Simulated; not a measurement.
# CClFNSi: results and run times by method

CClFNSi has 5 atoms, and is taken here as neutral and with spin multiplicity 2. A run at the CCSD(T)/def2-SVP level (78 basis functions) needed 19 s, on 1 thread of an Arm Neoverse V1. Every run below took under a minute.

Neighbour distances include: Si–Cl 2.07 Å, Si–N 1.82 Å, Si–C 1.80 Å, C–F 1.31 Å. Single points, computed with an electronic-structure code. Settings: def2-SVP (78 functions); unrestricted. Each run used 1 thread of an Arm Neoverse V1.

| Method | Energy (hartree) | Correlation energy (hartree) | Wall time | Notes |
| --- | --- | --- | --- | --- |
| PBE | −941.43199 | – | 3.3 s |  |
| r²SCAN | −941.81453 | – | 8.1 s |  |
| HF | −939.74273 | – | 2.9 s |  |
| B3LYP | −941.98212 | – | 4.2 s |  |
| PBE0-D4 | −941.48996 | – | 4.5 s |  |
| ωB97M-V | −941.86973 | – | 21 s |  |
| B2PLYP | −941.51843 | – | 6.0 s | 13 frozen orbitals |
| MP2 | −940.41179 | −0.66906 | 3.0 s | 13 frozen orbitals |
| RPA@PBE | −940.72207 | −1.03571 | 5.4 s | 13 frozen orbitals |
| CCSD(T) | −940.45951 | −0.71678 | 19 s | 13 frozen orbitals |

No ratio to PBE is drawn for the higher levels, because of different settings or searches for a lower state. MP2 gives 93 % of the correlation energy of CCSD(T).

The CCSD(T) run was launched with `dft run run.yaml --threads 1 --pin off --max-ram 3480MiB --events-out events.jsonl --progress --plain --runs-dir runs`.

Times are wall-clock times, each measured once on a host shared with other jobs, which makes it rough. The program was a development build of December 2026, and later builds may differ in speed. Unless noted, its times include a search for a lower state from other starts. Results belong to these settings; their convergence is not shown here.
